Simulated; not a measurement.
# Timings for BN3H6: wPBEh and B3LYP5

BN3H6 has 10 atoms, and is taken here with a charge of −1 and with spin multiplicity 2. A run at the B3LYP5/def2-SVPD level (128 basis functions) took 7.5 s, on 2 threads of an Arm Neoverse V2.

Neighbour distances: B–N 1.44 Å, N–H 1.02 Å. Single points, computed with an electronic-structure code. Hardware for each run: 2 threads of an Arm Neoverse V2.
- wPBEh (6-31++G**, 108 functions; unrestricted; no search from other starts): 2.8 s; energy −192.63088 hartree
- B3LYP5 (def2-SVPD, 128 functions; restricted open-shell): 7.5 s; energy −192.57052 hartree

No cost ratio is given, since the runs differ in settings.

The B3LYP5/def2-SVPD run was launched with `dft run in.yaml --threads 2 --pin off --events-out ev --progress --plain --max-ram 4352MiB`.

Each time is the wall time of a single run on a host shared with other jobs, which makes it rough. The program was a development build of December 2026, and later builds may differ in speed. Unless noted, its times include a search for a lower state from other starts. The results hold for the settings shown, and need not be converged.
